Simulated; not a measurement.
What PBE and CCSD(T) cost for CH5BSi

CH5BSi has 8 atoms, and is taken here as neutral and with spin multiplicity 1. A run at the CCSD(T)/def2-TZVPP level (174 basis functions) took 22 s, on 2 threads of an Arm Neoverse V1. Every run below took under a minute.

Neighbour distances include: Si–C 1.72 Å, B–Si 1.97 Å, Si–H 1.48 Å, C–H 1.08 to 1.09 Å. Single points, run with an electronic-structure code. Settings: def2-TZVPP (174 functions). Each run used 2 threads of an Arm Neoverse V1.

Method     Energy (hartree)  Correlation energy (hartree)  HOMO–LUMO gap (eV)  Wall time  Notes
PBE-D4     −355.14758        –                             –                   1.7 s
r²SCAN-D4  −355.32540        –                             –                   3.5 s
B3LYP-D4   −355.43984        –                             –                   2.3 s
PBE0-D4    −355.18629        –                             3.87                2.3 s
ωB97M-V    −355.32704        –                             –                   7.5 s
CCSD(T)    −354.78872        −0.45196                      –                   22 s       7 frozen orbitals

On like hardware and at like settings, r²SCAN-D4 took about 2.0 times as long as PBE-D4, ωB97M-V about 4.4 times and CCSD(T) about 13 times.

The CCSD(T) run was launched with:
    dft run in.yaml --threads 2 --pin off --events-out ev --progress --plain --max-ram 4352MiB

Times are wall-clock times, each measured once on a host shared with other jobs, which makes it rough. The times of the program are those of a development build of December 2026. Unless noted, its times include a search for a lower state from other starts. Results belong to these settings; their convergence is not shown here.
